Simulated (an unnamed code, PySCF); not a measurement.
How long does CCSD(T) take for C6H9NO?

C6H9NO (SMILES COC1(C#N)CCC1) has 17 atoms, and is taken here as neutral and with spin multiplicity 1. A run at the CCSD(T)/def2-SVP level (157 basis functions) needed 2.2 min in the unnamed code, on 2 threads of an Intel Xeon at 2.5 GHz (Skylake/Cascade Lake).

Neighbour distances: C–O 1.40 to 1.41 Å, C–N 1.16 Å, C–C 1.48 to 1.57 Å, C–H 1.10 to 1.11 Å. Single points, computed with the unnamed code. Hardware for each run: 2 threads of an Intel Xeon at 2.5 GHz (Skylake/Cascade Lake).

Method   Basis                       Energy (hartree)  Correlation energy (hartree)  Wall time  Notes
MP2      def2-TZVPP (374 functions)  −363.25978        −1.41748                      44 s       8 frozen orbitals
CCSD(T)  def2-SVP (157 functions)    −362.69436        −1.26203                      2.2 min    8 frozen orbitals

No cost ratio is given, since the runs differ in settings.

Another geometry was used too. Neighbour distances: C–O 1.41 Å, C–N 1.14 Å, C–C 1.45 to 1.56 Å, C–H 1.09 to 1.10 Å. NMR calculation, computed with PySCF 2.14.0 (with in-house routines). Settings: cc-pVDZ (157 functions); density fitting; X3LYP. Result: mean C shielding 142.3 ppm, mean H shielding 29.20 ppm, HOMO–LUMO gap 8.05 eV.

Another geometry was used too. Neighbour distances: C–O 1.41 Å, C–N 1.14 Å, C–C 1.45 to 1.56 Å, C–H 1.09 Å. Single point, run with the unnamed code. Settings: def2-SVP (157 functions); no search from other starts. r²SCAN-D4 took 6.3 s on 2 threads of an Intel Xeon at 2.5 GHz (Skylake/Cascade Lake). Result: energy −363.47729 hartree, HOMO–LUMO gap 6.29 eV.

The CCSD(T)/def2-SVP run was launched with:
    dft run input.yaml --threads 2 --pin off --max-ram 5220MiB --events-out events.jsonl --progress --plain --runs-dir runs

Each time is the wall time of a single run on a shared host, where other jobs can slow it. The unnamed code was a development build of December 2026, and later builds may differ in speed. Unless noted, its times include a search for a lower state from other starts. The results hold for the settings shown, and need not be converged.
